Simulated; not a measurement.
# What PBE and RPA@PBE cost for Al15N15H36

Al15N15H36 has 66 atoms, and is taken here as neutral and with spin multiplicity 1. A run at the RPA@PBE/def2-SVP level (660 basis functions) took 19 s, on one NVIDIA H100 GPU and 4 threads of an AMD EPYC 7R13 (Zen 3), building on an earlier run. Every run below took under a minute.

Neighbour distances: Al–Al 2.97 to 2.99 Å, Al–N 1.88 to 2.00 Å, Al–H 1.60 to 1.64 Å, N–H 1.03 to 1.04 Å. Single points, computed with an electronic-structure code. Settings: no search from other starts. Hardware for each run: one NVIDIA H100 GPU and 4 threads of an AMD EPYC 7R13 (Zen 3).
- PBE-D4 (def2-TZVP, 1236 functions; density fitting; started from an earlier run): 14 s; energy −4478.49024 hartree, HOMO–LUMO gap 4.67 eV
- r²SCAN-D4 (def2-SVP, 660 functions; density fitting; started from an earlier run; also forces): 17 s; energy −4478.52510 hartree, HOMO–LUMO gap 5.73 eV, dipole 3.85 D
- HF (STO-3G, 246 functions): 6.5 s; energy −4414.49437 hartree, HOMO–LUMO gap 16.66 eV
- PBE0-D4 (def2-TZVP, 1236 functions; density fitting; started from an earlier run): 19 s; energy −4478.92475 hartree, HOMO–LUMO gap 6.63 eV
- MP2 (def2-SVP, 660 functions; 90 frozen orbitals; started from an earlier run): 9.0 s; energy −4469.97545 hartree, correlation energy −3.63666 hartree
- RPA@PBE (def2-SVP, 660 functions; 90 frozen orbitals; started from an earlier run): 19 s; energy −4472.00375 hartree, correlation energy −5.96880 hartree

No ratio to PBE-D4/def2-TZVP is drawn for the higher levels, because of different settings or a start from an earlier run.

The RPA@PBE/def2-SVP run was launched with `dft run in.yaml --threads 4 --pin off --events-out ev --progress --plain --max-ram 66560MiB --backend cuda --devices 0, --max-vram 37GiB`.

Times are wall-clock times, each measured once on a host shared with other jobs, which makes it rough. Other jobs may have used the GPU too. The program was a development build of December 2026, and later builds may differ in speed. The results hold for the settings shown, and need not be converged.
